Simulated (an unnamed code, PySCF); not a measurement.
The cost of calculations on Cs2H2

Cs2H2 has 4 atoms, and is taken here as neutral and with spin multiplicity 1. A run at the CCSD(T)/def2-TZVPD level (82 basis functions) finished in 1.0 s in the unnamed code, on 4 threads of an Arm Neoverse V2, building on an earlier run.

Neighbour distances: Cs–Cs 4.24 Å, Cs–H 2.73 Å. Single points, computed with the unnamed code. Settings: no search from other starts; core potential. Each one ran with 4 threads of an Arm Neoverse V2.

Method       Basis                       Energy (hartree)  Correlation energy (hartree)  HOMO–LUMO gap (eV)  Wall time  Notes
LDA          def2-TZVP (70 functions)    −41.30054         –                             2.38                0.40 s     started from an earlier run
PBE-D4       def2-TZVP (70 functions)    −41.47711         –                             2.29                0.60 s     started from an earlier run
B97M-V       def2-TZVP (70 functions)    −41.50325         –                             2.60                2.9 s      started from an earlier run
r²SCAN-D4    def2-TZVP (70 functions)    −41.48318         –                             2.94                1.3 s      started from an earlier run; also forces
PBE0-D3(BJ)  def2-mTZVPP (68 functions)  −41.45707         –                             –                   0.55 s
r²SCAN0-D4   def2-TZVP (70 functions)    −41.44738         –                             4.04                1.3 s      started from an earlier run
r²SCANh-D4   def2-TZVP (70 functions)    −41.46878         –                             3.38                1.2 s      started from an earlier run
PBE-QIDH     def2-TZVP (70 functions)    −41.32763         –                             –                   0.80 s     no frozen orbitals; started from an earlier run
MP2          def2-TZVP (70 functions)    −41.06079         −0.24118                      –                   0.15 s     no frozen orbitals; started from an earlier run
RPA@PBE      def2-TZVP (70 functions)    −41.21210         −0.40708                      –                   0.90 s     no frozen orbitals; started from an earlier run
CCSD(T)      def2-TZVPD (82 functions)   −41.10563         −0.28406                      –                   1.0 s      no frozen orbitals; started from an earlier run

No ratio to PBE-D4/def2-TZVP is drawn for the higher levels, because of different settings or a start from an earlier run.

Another geometry was used too. Neighbour distances: Cs–Cs 4.26 Å, Cs–H 2.81 Å. Single points with forces, computed with PySCF 2.14.0. Settings: Cs def2-SVP with ECP46, H def2-SVP (58 functions); density fitting; started from an earlier run. Each one ran with 2 threads of an AMD EPYC 7B13 (Zen 3).

Method     Energy (hartree)  HOMO–LUMO gap (eV)
r²SCAN     −41.47229         2.75
HF         −40.81556         6.75
CAM-B3LYP  −41.39621         5.09

No ratio to r²SCAN is drawn for CAM-B3LYP, because of a start from an earlier run.

The CCSD(T)/def2-TZVPD run was launched with:
    dft run in.yaml --threads 4 --pin off --events-out ev --progress --plain --max-ram 3916MiB

Each time is the wall time of a single run on a shared host, where other jobs can slow it. The unnamed code was a development build of December 2026, and later builds may differ in speed. The results hold for the settings shown, and need not be converged.
